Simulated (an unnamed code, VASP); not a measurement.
# How long does r²SCAN take for CaWO4?

The system is a periodic cell of composition CaWO4. A relaxation of cell and atoms at the r²SCAN+rVV10 level (6 atoms, 6×6×6 k mesh) took 42 s in the unnamed code, on 2 threads of an AMD EPYC 9R45 (Zen 5).

Starting cell: 6 atoms, edges of 6.507 Å, angles of 120.1°, 120.1° and 89.7°, 32.40 Å³ per atom. Relaxation of cell and atoms, run with the unnamed code. Further output: fields on a grid. Settings: plane waves to 500 eV with PAW; a 6×6×6 k mesh; no spin polarisation. r²SCAN+rVV10 took 42 s on 2 threads of an AMD EPYC 9R45 (Zen 5). Result: relaxed volume 32.53 Å³/atom, gap 5.55 eV.

The cell is the same as at the start above. Single point with forces and stress, computed with VASP 6.6.1. Settings: plane waves to 600 eV with PAW (Ca_sv, O, W_sv); a 6×6×6 k mesh; no spin polarisation. PBEsol result: gap 5.13 eV, pressure 0.8 GPa, largest force 0.393 eV/Å.

The r²SCAN+rVV10 run was launched with `dft run input.yaml --threads 2 --pin off --max-ram 2211MiB --backend cpu --events-out ev --progress --plain --runs-dir out`.

Times are wall-clock times, each measured once on a host shared with other jobs, which makes it rough. The unnamed code was a development build of December 2026, and later builds may differ in speed. Gaps are read on the k mesh, which can miss the band edges. The results hold for the settings shown, and need not be converged.
